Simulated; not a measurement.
# CH5NOSeSi: results and run times by method

CH5NOSeSi (SMILES NC1O[SiH2][Se]1) has 10 atoms, and is taken here as neutral and with spin multiplicity 1. A run at the CCSD(T)/def2-TZVPP level (253 basis functions) finished in 3.6 min, on 4 threads of an Arm Neoverse V2.

Neighbour distances include: Si–Se 2.26 Å, C–Se 2.02 Å, Si–O 1.66 Å, C–O 1.44 Å. Single points, run with an electronic-structure code. Hardware for each run: 4 threads of an Arm Neoverse V2.

| Method | Basis | Energy (hartree) | Correlation energy (hartree) | HOMO–LUMO gap (eV) | Dipole (D) | Wall time | Notes |
| --- | --- | --- | --- | --- | --- | --- | --- |
| PBE-D4 | def2-TZVPP (253 functions) | −2861.56610 | – | 4.17 | 1.30 | 2.4 s | also forces |
| r²SCAN-D4 | def2-TZVPP (253 functions) | −2862.13834 | – | 4.65 | 1.38 | 5.0 s | also forces |
| PBE0-D4 | def2-TZVPP (253 functions) | −2861.67575 | – | 6.23 | – | 3.3 s |  |
| ωB97M-V | def2-TZVPP (253 functions) | −2862.04788 | – | 10.29 | 1.22 | 12 s | also forces |
| ωB97X-V | def2-TZVPP (253 functions) | −2861.94226 | – | 10.63 | – | 8.0 s |  |
| B2PLYP | def2-TZVPP (253 functions) | −2861.63626 | – | – | – | 6.0 s | 17 frozen orbitals |
| MP2 | def2-QZVPP (480 functions) | −2860.41663 | −1.36079 | – | – | 25 s | 17 frozen orbitals |
| CCSD(T) | def2-TZVPP (253 functions) | −2860.06364 | −1.07204 | – | – | 3.6 min | 17 frozen orbitals |

With matching settings and hardware, r²SCAN-D4/def2-TZVPP took about 2.1 times as long as PBE-D4/def2-TZVPP, and ωB97M-V/def2-TZVPP about 5.1 times. No ratio to PBE-D4/def2-TZVPP is drawn for the other higher levels, since the runs differ in settings.

The CCSD(T)/def2-TZVPP run was launched with `dft run in.yaml --threads 4 --pin off --events-out ev --progress --plain --max-ram 10444MiB`.

Each time is the wall time of a single run on a host shared with other jobs, which makes it rough. The times of the program are those of a development build of December 2026. Unless noted, its times include a search for a lower state from other starts. The results hold for the settings shown, and need not be converged.
